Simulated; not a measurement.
# What r²SCAN and CCSD(T) cost for C5H8ClNO

C5H8ClNO (SMILES CC(O)=NC=CCCl) has 16 atoms, and is taken here as neutral and with spin multiplicity 1. A run at the CCSD(T)/def2-SVP level (156 basis functions) needed 2.7 min, on 2 threads of an Intel Xeon at 2.5 GHz (Skylake/Cascade Lake). Every run below took under five minutes.

Neighbour distances include: C–Cl 1.86 Å, C–O 1.34 Å, C–N 1.28 to 1.38 Å, C–C 1.35 to 1.50 Å. Single points, run with an electronic-structure code. Each run used 2 threads of an Intel Xeon at 2.5 GHz (Skylake/Cascade Lake).

| Method | Basis | Energy (hartree) | Correlation energy (hartree) | Wall time | Notes |
| --- | --- | --- | --- | --- | --- |
| MP2 | def2-TZVPP (371 functions) | −784.37378 | −1.44958 | 68 s | 12 frozen orbitals |
| CCSD(T) | def2-SVP (156 functions) | −783.66166 | −1.26505 | 2.7 min | 12 frozen orbitals |

No cost ratio is given, since the runs differ in settings.

Another geometry was used too. Neighbour distances include: C–Cl 1.79 Å, C–O 1.35 Å, C–N 1.26 to 1.38 Å, C–C 1.33 to 1.49 Å. Single point, run with an electronic-structure code. Settings: def2-SVP (156 functions); no search from other starts. r²SCAN-D4 took 6.6 s on 2 threads of an Intel Xeon at 2.5 GHz (Skylake/Cascade Lake). Result: energy −784.89944 hartree, HOMO–LUMO gap 4.31 eV.

The CCSD(T)/def2-SVP run was launched with `dft run input.yaml --threads 2 --pin off --max-ram 5220MiB --events-out events.jsonl --progress --plain --runs-dir runs`.

Times are wall-clock times, each measured once on a host shared with other jobs, which makes it rough. The times of the program are those of a development build of December 2026. Unless noted, its times include a search for a lower state from other starts. Results belong to these settings; their convergence is not shown here.
